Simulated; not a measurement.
# How long does r²SCAN take for CHGaLiN?

CHGaLiN has 5 atoms, and is taken here as neutral and with spin multiplicity 1. A run at the r²SCAN-D4/def2-SVP level (74 basis functions) needed 1.3 s, on 2 threads of an Arm Neoverse V1. Every run below took under ten seconds.

Neighbour distances: Ga–C 2.18 Å, C–N 1.17 Å, Li–N 1.92 Å, Li–H 1.49 Å. Single points, run with an electronic-structure code. Each one ran with 2 threads of an Arm Neoverse V1.
- r²SCAN-D4 (def2-SVP, 74 functions; no search from other starts): 1.3 s; energy −2025.42193 hartree
- HF (STO-3G, 34 functions): 0.58 s; energy −1999.86057 hartree

No cost ratio is given, since the runs differ in settings.

The r²SCAN-D4/def2-SVP run was launched with `dft run input.yaml --threads 2 --pin off --max-ram 4350MiB --events-out events.jsonl --progress --plain --runs-dir runs`.

Times are wall-clock times, each measured once on a shared host, where other jobs can slow it. The times of the program are those of a development build of December 2026. Unless noted, its times include a search for a lower state from other starts. The results hold for the settings shown, and need not be converged.
